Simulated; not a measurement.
# The cost of calculations on C3H5GaMg

C3H5GaMg has 10 atoms, and is taken here as neutral and with spin multiplicity 1. A run at the CCSD(T)/def2-SVP level (117 basis functions) needed 38 s, on 2 threads of an Intel Xeon at 2.5 GHz (Skylake/Cascade Lake).

Neighbour distances: Ga–C 2.05 Å, C–C 1.35 to 1.50 Å, C–H 1.10 to 1.11 Å. No bond of normal length joins C3H5Ga and Mg, which come within 3.36 Å. Single points, run with an electronic-structure code. Each one ran with 2 threads of an Intel Xeon at 2.5 GHz (Skylake/Cascade Lake).
- MP2 (def2-TZVPP, 243 functions; 13 frozen orbitals): 26 s; energy −2240.26553 hartree, correlation energy −0.89425 hartree
- CCSD(T) (def2-SVP, 117 functions; 13 frozen orbitals): 38 s; energy −2239.62593 hartree, correlation energy −0.70257 hartree

No ratio is drawn from the two times, since the runs differ in settings.

The CCSD(T)/def2-SVP run was launched with `dft run input.yaml --threads 2 --pin off --max-ram 4350MiB --events-out events.jsonl --progress --plain --runs-dir runs`.

Times are wall-clock times, each measured once on a host shared with other jobs, which makes it rough. The program was a development build of December 2026, and later builds may differ in speed. Unless noted, its times include a search for a lower state from other starts. Results belong to these settings; their convergence is not shown here.
